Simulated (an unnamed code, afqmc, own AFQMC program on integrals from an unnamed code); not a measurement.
# The cost of calculations on AlNH2

AlNH2 has 4 atoms, and is taken here as neutral and with spin multiplicity 5, which need not be its ground state. A run at the CCSD(T)/def2-QZVPP level (187 basis functions) finished in 8.5 s in the unnamed code, on one NVIDIA H100 GPU and 1 thread of an AMD EPYC 7R13 (Zen 3).

Neighbour distances: Al–N 1.77 Å, Al–H 1.61 Å, N–H 1.01 Å. Single points, run with the unnamed code.

| Method | Basis | Energy (hartree) | Correlation energy (hartree) | Wall time | Hardware | Notes |
| --- | --- | --- | --- | --- | --- | --- |
| PBE | cc-pVDZ (42 functions) | −297.90723 | – | 2.3 s | 1 thread, AMD EPYC 7R13 (Zen 3) | unrestricted |
| revPBE | cc-pVDZ (42 functions) | −298.04966 | – | 2.5 s | 1 thread, AMD EPYC 7R13 (Zen 3) | unrestricted |
| r²SCAN | cc-pVDZ (42 functions) | −298.06466 | – | 2.2 s | 1 thread, AMD EPYC 7R13 (Zen 3) | unrestricted |
| HF | cc-pVDZ (42 functions) | −297.34513 | – | 0.27 s | 1 thread, AMD EPYC 7R13 (Zen 3) | unrestricted |
| B3LYP | cc-pVDZ (42 functions) | −298.13211 | – | 1.0 s | 1 thread, AMD EPYC 7R13 (Zen 3) | unrestricted |
| PBE0 | cc-pVDZ (42 functions) | −297.93701 | – | 0.94 s | 1 thread, AMD EPYC 7R13 (Zen 3) | unrestricted |
| ωB97M-V | cc-pVDZ (42 functions) | −298.05593 | – | 3.6 s | 1 thread, AMD EPYC 7R13 (Zen 3) | unrestricted |
| B2PLYP | cc-pVDZ (42 functions) | −297.93267 | – | 0.97 s | 1 thread, AMD EPYC 7R13 (Zen 3) | 6 frozen orbitals; unrestricted |
| RPA@PBE | cc-pVDZ (42 functions) | −297.63693 | −0.33203 | 3.9 s | 1 thread, AMD EPYC 7R13 (Zen 3) | 6 frozen orbitals; unrestricted |
| CCSD(T) | cc-pVDZ (42 functions) | −297.52402 | −0.17889 | 2.6 s | 1 thread, AMD EPYC 7R13 (Zen 3) | 6 frozen orbitals; unrestricted; also forces |
| CCSD(T) | def2-QZVPP (187 functions) | −297.62008 | −0.23511 | 8.5 s | 1 × NVIDIA H100 + 1 thread, AMD EPYC 7R13 (Zen 3) | 6 frozen orbitals; unrestricted |
| CCSDT(Q) | cc-pVDZ (42 functions) | −297.52533 | −0.18020 | 13 s | 1 thread, AMD EPYC 7R13 (Zen 3) | 6 frozen orbitals; unrestricted |
| CCSDTQ | 6-31G (26 functions) | −297.39568 | −0.09951 | 24 s | 1 × NVIDIA H100 + 2 threads, AMD EPYC 7R13 (Zen 3) | 6 frozen orbitals; unrestricted |
| full CI | 6-31G (26 functions) | −297.39563 | – | 20 s | 1 × NVIDIA H100 + 2 threads, AMD EPYC 7R13 (Zen 3) | 6 frozen orbitals; restricted open-shell |

No ratio to PBE/cc-pVDZ is drawn for the higher levels, because of different hardware or settings or searches for a lower state. CCSDT(Q)/cc-pVDZ lies 1.31 millihartree below CCSD(T)/cc-pVDZ.

The geometry is the same as above. Single point, computed with afqmc (an in-house AFQMC program). Settings: cc-pVDZ (42 functions); unrestricted; 10 correlated electrons; integrals made beforehand. AFQMC/CISD (phaseless, with the CISD trial state; statistical error 0.08 millihartree) result: energy −297.52491 hartree.

The CCSD(T)/def2-QZVPP run was launched with `dft run in.yaml --threads 1 --pin off --events-out ev --progress --plain --max-ram 15360MiB --backend cuda --devices 0, --max-vram 18GiB`.

Each time is the wall time of a single run on a host shared with other jobs, which makes it rough. Other jobs may have used the GPU too. The times of the unnamed code are those of a development build of December 2026. Unless noted, its times include a search for a lower state from other starts. The results hold for the settings shown, and need not be converged.
